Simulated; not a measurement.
# Ta2ReMn: results and run times by method

The system is a crystal of composition Ta2ReMn. A relaxation of cell and atoms at the r²SCAN level (4 atoms, 12×12×12 k mesh) needed 79 s, on 1 thread of an Arm Neoverse V2. Every run below took under five minutes.

Starting cell: 4 atoms, space group Fm-3m, edges of 4.426 Å, angles of 60°, 15.33 Å³ per atom. Relaxations of cell and atoms, computed with an electronic-structure code. Settings: a 12×12×12 k mesh; no spin polarisation.
- PBE (plane waves to 420 eV with PAW): 35 s on 1 thread of an Arm Neoverse V1; relaxed volume 15.51 Å³/atom, no gap
- r²SCAN (plane waves to 500 eV with PAW): 79 s on 1 thread of an Arm Neoverse V2; relaxed volume 15.28 Å³/atom, no gap

No ratio is drawn from the two times, since the runs differ in hardware and settings.

The r²SCAN run was launched with `dft run input.yaml --threads 1 --pin off --max-ram 2560MiB --backend cpu --events-out ev --progress --plain --runs-dir out`.

Times are wall-clock times, each measured once on a host shared with other jobs, which makes it rough. The program was a development build of December 2026, and later builds may differ in speed. Results belong to these settings; their convergence is not shown here.
